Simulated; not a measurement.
# Be2CdTe3: results and run times by method

The system is a crystal of composition Be2CdTe3. A run at the r²SCAN level (12 atoms, 4×4×4 k mesh) finished in 1.8 min, on 1 thread of an Arm Neoverse V2.

Cell: 12 atoms, space group Cmc2_1, edges of 7.286, 7.286 and 6.893 Å, angles of 90°, 90° and 60.1°, 26.43 Å³ per atom. Single points, computed with an electronic-structure code. Settings: a 4×4×4 k mesh; no spin polarisation. Each one ran with 1 thread of an Arm Neoverse V2.
- PBE (plane waves to 420 eV with PAW; started from an earlier run; also bands on a path): 11 min; gap 1.95 eV
- r²SCAN (plane waves to 500 eV with PAW; also forces and stress): 1.8 min; gap 2.28 eV, pressure −0.5 GPa, largest force 0.108 eV/Å

No ratio is drawn from the two times, since the runs differ in settings.

The r²SCAN run was launched with `dft run input.yaml --threads 1 --pin off --max-ram 2560MiB --backend cpu --events-out ev --progress --plain --runs-dir out`.

Each time is the wall time of a single run on a host shared with other jobs, which makes it rough. The program was a development build of December 2026, and later builds may differ in speed. Gaps are read on the k mesh, which can miss the band edges. Results belong to these settings; their convergence is not shown here.
